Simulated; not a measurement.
Timings for CH2Br: PBE, CCSD(T) and more

CH2Br has 4 atoms, and is taken here with a charge of −1 and with spin multiplicity 1. A run at the CCSD(T)/def2-TZVPPD level (128 basis functions) took 16 s, on 2 threads of an Arm Neoverse V2. Every run below took under a minute.

Neighbour distances: C–Br 1.86 Å, C–H 1.12 Å. No bond of normal length joins CHBr and H, which come within 2.01 Å. Single points, computed with an electronic-structure code. Settings: def2-TZVPPD (128 functions). Each one ran with 2 threads of an Arm Neoverse V2.

Method     Energy (hartree)  Correlation energy (hartree)  HOMO–LUMO gap (eV)  Wall time  Notes
PBE-D4     −2612.87482       –                             –                   1.1 s
r²SCAN-D4  −2613.26294       –                             –                   2.3 s
B3LYP-D4   −2613.34052       –                             –                   1.3 s
PBE0-D4    −2612.94964       –                             2.84                1.3 s
ωB97M-V    −2613.11890       –                             –                   4.6 s
CCSD(T)    −2611.76665       −0.54263                      –                   16 s       10 frozen orbitals

On like hardware and at like settings, r²SCAN-D4 took about 2.1 times as long as PBE-D4, ωB97M-V about 4.3 times and CCSD(T) about 15 times. The highest filled level lies above zero in at least one run, where the extra charge is then held only by the finite basis.

The CCSD(T) run was launched with:
    dft run in.yaml --threads 2 --pin off --events-out ev --progress --plain --max-ram 4352MiB

Times are wall-clock times, each measured once on a host shared with other jobs, which makes it rough. The program was a development build of December 2026, and later builds may differ in speed. Unless noted, its times include a search for a lower state from other starts. The results hold for the settings shown, and need not be converged.
